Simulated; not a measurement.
# HfZn31S32 at 2 levels of theory: results, times and hardware

The system is a supercell of composition HfZn31S32 with a charge of +1 per cell. A run at the HSE06 level (64 atoms, 1×1×1 shifted k mesh) took 80 s, on one NVIDIA GB300 GPU and 8 threads of an Arm Neoverse V2.

Cell: 64 atoms, edges of 10.713 Å, angles of 90°, 19.21 Å³ per atom. Single points with forces, populations and analysis of states, computed with an electronic-structure code. Settings: a 1×1×1 shifted k mesh; spin-polarised; symmetry off. Hardware for each run: one NVIDIA GB300 GPU and 8 threads of an Arm Neoverse V2.

| Method | Basis | Gap (eV) | Largest force (eV/Å) | Net moment (μB) | Wall time |
| --- | --- | --- | --- | --- | --- |
| r²SCAN | PAW, 500 eV | 0.45 | 0.121 | 1.00 | 17 s |
| HSE06 | PAW, 420 eV | – | 0.115 | – | 80 s |

No ratio is drawn from the two times, since the runs differ in settings. At one k point in this cell, the results of HSE06 may be off.

The HSE06 run was launched with `dft run in.yaml --threads 8 --pin off --max-ram 118750MiB --runs-dir r --events-out ev --progress --plain --backend cuda --devices 0,`.

Times are wall-clock times, each measured once on a host shared with other jobs, which makes it rough. Other jobs may have used the GPU too. The times of the program are those of a development build of December 2026. With spin, its times can include a search for a lower state. Gaps lie between the cell's highest filled and lowest empty level on the k mesh. Results belong to these settings; their convergence is not shown here.
